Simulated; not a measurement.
# Timings for Ba5: PBE, CCSD(T) and more

Ba5 has 5 atoms, and is taken here as neutral and with spin multiplicity 1. A run at the CCSD(T)/def2-TZVPP level (200 basis functions) needed 2.8 min, on 4 threads of an Intel Xeon 6975P-C (Granite Rapids), building on an earlier run. Every run below took under five minutes.

Neighbour distances: Ba–Ba 4.37 to 4.47 Å. Single points, computed with an electronic-structure code. Settings: no search from other starts; core potential; started from an earlier run. Each run used 4 threads of an Intel Xeon 6975P-C (Granite Rapids).

| Method | Basis | Energy (hartree) | Correlation energy (hartree) | HOMO–LUMO gap (eV) | Wall time | Notes |
| --- | --- | --- | --- | --- | --- | --- |
| PBE | def2-TZVP (200 functions) | −127.46683 | – | 0.35 | 3.0 s |  |
| r²SCAN | def2-TZVP (200 functions) | −127.38664 | – | 0.40 | 6.0 s |  |
| B3LYP | def2-TZVP (200 functions) | −127.39601 | – | 1.04 | 5.0 s |  |
| PBE0 | def2-TZVP (200 functions) | −127.34941 | – | 1.22 | 6.5 s |  |
| MP2 | def2-TZVP (200 functions) | −126.36858 | −0.90402 | – | 12 s | no frozen orbitals |
| RPA@PBE | def2-TZVP (200 functions) | −126.86702 | −1.45129 | – | 7.5 s | no frozen orbitals |
| CCSD(T) | def2-TZVPP (200 functions) | −126.46011 | −0.99555 | – | 2.8 min | no frozen orbitals |

No ratio to PBE/def2-TZVP is drawn for the higher levels, because of different settings or a start from an earlier run.

The CCSD(T)/def2-TZVPP run was launched with `dft run in.yaml --threads 4 --pin off --events-out ev --progress --plain --max-ram 8704MiB`.

Times are wall-clock times, each measured once on a host shared with other jobs, which makes it rough. The times of the program are those of a development build of December 2026. Results belong to these settings; their convergence is not shown here.
